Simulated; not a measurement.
# How long does r²SCAN0 take for BSi2H6O2Cl?

BSi2H6O2Cl (SMILES [SiH3]OB(Cl)O[SiH3]) has 12 atoms, and is taken here as neutral and with spin multiplicity 3, which need not be its ground state. A run at the r²SCAN0-D3(BJ)/STO-3G level (48 basis functions) took 14 s, on 4 threads of an Arm Neoverse V2. Every run below took under a minute.

Neighbour distances: Si–O 1.66 Å, B–Cl 1.79 Å, B–O 1.34 Å, Si–H 1.48 Å. Single points with forces, computed with an electronic-structure code. Each one ran with 4 threads of an Arm Neoverse V2.

| Method | Basis | Energy (hartree) | Dipole (D) | Wall time | Notes |
| --- | --- | --- | --- | --- | --- |
| SVWN5 | def2-TZVPP (303 functions) | −1213.00245 | 0.77 | 50 s | restricted open-shell |
| r²SCAN0-D3(BJ) | STO-3G (48 functions) | −1203.80149 | 2.93 | 14 s | unrestricted |

No ratio is drawn from the two times, since the runs differ in settings.

The r²SCAN0-D3(BJ)/STO-3G run was launched with `dft run in.yaml --threads 4 --pin off --events-out ev --progress --plain --max-ram 11315MiB`.

Times are wall-clock times, each measured once on a shared host, where other jobs can slow it. The program was a development build of December 2026, and later builds may differ in speed. Unless noted, its times include a search for a lower state from other starts. Results belong to these settings; their convergence is not shown here.
